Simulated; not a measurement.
# Timings for Ti32CO64: PBE, HSE06 and more

The system is a supercell of composition Ti32CO64. A run at the HSE06 level (97 atoms, 1×1×1 k mesh) needed 1.9 min, on 8 threads of an Intel Xeon 6975P-C (Granite Rapids).

Cell: 97 atoms, edges of 11.017, 11.017 and 13.134 Å, angles of 53.4°, 53.4° and 73.2°, 10.54 Å³ per atom. Single points with forces, run with an electronic-structure code. Settings: no spin polarisation. Each run used 8 threads of an Intel Xeon 6975P-C (Granite Rapids).

| Method | Basis | k mesh | Gap (eV) | Largest force (eV/Å) | Wall time |
| --- | --- | --- | --- | --- | --- |
| PBE | PAW (an earlier set), 420 eV | 1×1×1 shifted | 0.50 | 0.256 | 10 s |
| r²SCAN | PAW (an earlier set), 500 eV | 1×1×1 | 0.62 | 0.492 | 10 s |
| HSE06 | PAW (an earlier set), 420 eV | 1×1×1 | 1.23 | 0.599 | 1.9 min |

No ratio to PBE is drawn for r²SCAN or HSE06, since the runs differ in settings.

The HSE06 run was launched with `dft run input.yaml --threads 8 --pin off --max-ram 19783MiB --backend cpu --events-out ev --progress --plain --runs-dir out`.

Each time is the wall time of a single run on a host shared with other jobs, which makes it rough. The times of the program are those of a development build of December 2026. Gaps lie between the cell's highest filled and lowest empty level on the k mesh. The 1×1×1 mesh is coarse, and a denser one would cost more. The results hold for the settings shown, and need not be converged.
